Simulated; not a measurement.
# The cost of calculations on C6H12Cl4Si4

C6H12Cl4Si4 has 26 atoms, and is taken here with a charge of −1 and with spin multiplicity 2. A run at the PBE0-D4/def2-SVP level (288 basis functions) took 24 s, on 4 threads of an AMD EPYC 7R43 (Zen 3). Every run below took under a minute.

Neighbour distances: Si–Cl 2.10 Å, Si–C 1.89 Å, C–H 1.11 Å. Single points, run with an electronic-structure code. Settings: def2-SVP (288 functions); unrestricted; no search from other starts. Each one ran with 4 threads of an AMD EPYC 7R43 (Zen 3).

| Method | Energy (hartree) | Wall time | Notes |
| --- | --- | --- | --- |
| PBE-D4 | −3232.26791 | 17 s | started from an earlier run |
| PBE0-D4 | −3232.58199 | 24 s |  |

No ratio is drawn from the two times, since the runs differ in settings. The highest filled level lies above zero in at least one run, where the extra charge is then held only by the finite basis.

The PBE0-D4 run was launched with `dft run in.yaml --threads 4 --pin off --events-out ev --progress --plain --max-ram 6963MiB`.

Each time is the wall time of a single run on a host shared with other jobs, which makes it rough. The times of the program are those of a development build of December 2026. Results belong to these settings; their convergence is not shown here.
